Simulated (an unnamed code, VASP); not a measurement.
# Timings for GeSi62: HSE06

The system is a supercell of composition GeSi62 with a charge of −1 per cell. A run at the HSE06 level (63 atoms, 1×1×1 shifted k mesh) needed 58 s in the unnamed code, on one NVIDIA H100 GPU and 4 threads of an AMD EPYC 7R13 (Zen 3).

Cell: 63 atoms, edges of 10.866 Å, angles of 90°, 20.36 Å³ per atom. Single point with forces, populations, fields on a grid and analysis of states, run with the unnamed code. Settings: plane waves to 420 eV with PAW; a 1×1×1 shifted k mesh; spin-polarised; symmetry off. HSE06 took 58 s on one NVIDIA H100 GPU and 4 threads of an AMD EPYC 7R13 (Zen 3). Result: largest force 0.249 eV/Å.

At one k point in this cell, the results of HSE06 may be off.

Another structure of this composition: 63 atoms, edges of 10.860 Å, angles of 90°, 20.33 Å³ per atom. Single point with forces, stress and populations, computed with VASP 6.6.1. Settings: plane waves to 520 eV with PAW (Ge_d, Si); a 1×1×1 k mesh; spin-polarised; LDA. Result: largest force 0.026 eV/Å.

The HSE06 run was launched with `dft run in.yaml --threads 4 --pin off --max-ram 42750MiB --runs-dir r --events-out ev --progress --plain --backend cuda --devices 0, --max-vram 37GiB`.

Each time is the wall time of a single run on a host shared with other jobs, which makes it rough. Other jobs may have used the GPU too. The times of the unnamed code are those of a development build of December 2026. With spin, its times can include a search for a lower state. Some runs may not have reached the lowest state. The results hold for the settings shown, and need not be converged.
